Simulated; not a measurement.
# How long does PBE0 take for ScSiN2H7O?

ScSiN2H7O has 12 atoms, and is taken here as neutral and with spin multiplicity 1. A geometry optimisation at the PBE0-D4/def2-TZVP level (217 basis functions) took 30 s, on 4 threads of an Intel Xeon Platinum 8259CL (Cascade Lake). Every run below took under a minute.

Neighbour distances include: Sc–Si 3.50 Å, Sc–O 1.90 Å, Sc–N 2.01 Å, Si–O 1.60 Å. Single points, computed with an electronic-structure code. Each run used 2 threads of an Arm Neoverse V2.

| Method | Basis | Energy (hartree) | HOMO–LUMO gap (eV) | Wall time | Notes |
| --- | --- | --- | --- | --- | --- |
| r²SCAN-D4 | def2-SVP (126 functions) | −1238.82038 | 3.62 | 3.6 s | no search from other starts |
| HF | STO-3G (49 functions) | −1223.39626 | – | 0.28 s |  |

No cost ratio is given, since the runs differ in settings.

Neighbour distances at the start include: Sc–Si 3.50 Å, Sc–O 1.90 Å, Sc–N 2.01 Å, Si–O 1.60 Å. Geometry optimisation, computed with an electronic-structure code. Settings: def2-TZVP (217 functions). PBE0-D4 took 30 s on 4 threads of an Intel Xeon Platinum 8259CL (Cascade Lake). Result: energy −1238.88939 hartree, dipole 1.98 D.

The PBE0-D4/def2-TZVP run was launched with `dft run in.yaml --threads 4 --pin off --events-out ev --progress --plain --max-ram 11315MiB`.

Times are wall-clock times, each measured once on a host shared with other jobs, which makes it rough. The times of the program are those of a development build of December 2026. Unless noted, its times include a search for a lower state from other starts. Results belong to these settings; their convergence is not shown here.
